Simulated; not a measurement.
The cost of calculations on C6H5NSe

C6H5NSe (SMILES C#CCc1cc[se]n1) has 13 atoms, and is taken here as neutral and with spin multiplicity 1. A run at the r²SCAN-D4/def2-SVP level (155 basis functions) needed 2.7 s, on 4 threads of an Arm Neoverse V1. Every run below took under ten seconds.

Neighbour distances include: N–Se 1.78 Å, C–Se 1.85 Å, C–N 1.30 Å, C–C 1.20 to 1.50 Å. Single points, computed with an electronic-structure code. Hardware for each run: 4 threads of an Arm Neoverse V1.

Method     Basis                     Energy (hartree)  Wall time  Notes
r²SCAN-D4  def2-SVP (155 functions)  −2687.17960       2.7 s      no search from other starts
HF         STO-3G (58 functions)     −2654.51240       0.34 s

No cost ratio is given, since the runs differ in settings.

The r²SCAN-D4/def2-SVP run was launched with:
    dft run input.yaml --threads 4 --pin off --max-ram 7830MiB --events-out events.jsonl --progress --plain --runs-dir runs

Each time is the wall time of a single run on a shared host, where other jobs can slow it. The times of the program are those of a development build of December 2026. Unless noted, its times include a search for a lower state from other starts. The results hold for the settings shown, and need not be converged.
